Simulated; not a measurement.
# What r²SCAN and CCSD(T) cost for C4H8N2Si

C4H8N2Si (SMILES [SiH3]Cc1cnc[nH]1) has 15 atoms, and is taken here as neutral and with spin multiplicity 1. A run at the CCSD(T)/def2-SVP level (142 basis functions) finished in 22 s, on 4 threads of an Arm Neoverse V1. Every run below took under a minute.

Neighbour distances include: Si–C 1.91 Å, C–N 1.32 to 1.39 Å, C–C 1.39 to 1.49 Å, Si–H 1.50 to 1.51 Å. Single points, computed with an electronic-structure code. Hardware for each run: 4 threads of an Arm Neoverse V1.
- MP2 (def2-TZVPP, 340 functions; 11 frozen orbitals): 8.7 s; energy −555.23668 hartree, correlation energy −1.18169 hartree
- CCSD(T) (def2-SVP, 142 functions; 11 frozen orbitals): 22 s; energy −554.71865 hartree, correlation energy −1.05936 hartree

No cost ratio is given, since the runs differ in settings.

Another geometry was used too. Neighbour distances include: Si–C 1.91 Å, C–N 1.30 to 1.37 Å, C–C 1.37 to 1.48 Å, Si–H 1.46 to 1.47 Å. Single point, run with an electronic-structure code. Settings: def2-SVP (142 functions); no search from other starts. r²SCAN-D4 took 1.9 s on 4 threads of an Arm Neoverse V1. Result: energy −555.76344 hartree.

The CCSD(T)/def2-SVP run was launched with `dft run input.yaml --threads 4 --pin off --max-ram 7830MiB --events-out events.jsonl --progress --plain --runs-dir runs`.

Each time is the wall time of a single run on a host shared with other jobs, which makes it rough. The times of the program are those of a development build of December 2026. Unless noted, its times include a search for a lower state from other starts. The results hold for the settings shown, and need not be converged.
